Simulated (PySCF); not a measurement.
# N2Cl2 at 2 levels of theory: results, times and hardware

N2Cl2 (SMILES ClCl.N#N) has 4 atoms, and is taken here as neutral and with spin multiplicity 1. An NMR calculation at the PBE0/pcSseg-1 level (82 basis functions) finished in 4.2 s in PySCF, on 1 thread of an Intel Xeon Platinum 8559C (Emerald Rapids).

Neighbour distances: Cl–Cl 2.03 Å, N–N 1.10 Å. No bond of normal length joins Cl2 and N2, which come within 3.60 Å. NMR calculations with field gradients, computed with PySCF 2.14.0 (with in-house routines). Settings: density fitting. Hardware for each run: 1 thread of an Intel Xeon Platinum 8559C (Emerald Rapids).
- B97-D (cc-pVDZ, 64 functions; also a triplet excitation): 5.1 s; HOMO–LUMO gap 2.83 eV
- PBE0 (pcSseg-1, 82 functions): 4.2 s; HOMO–LUMO gap 5.33 eV

No ratio is drawn from the two times, since the runs differ in settings.

Each time is the wall time of a single run on a shared host, where other jobs can slow it. The results hold for the settings shown, and need not be converged.
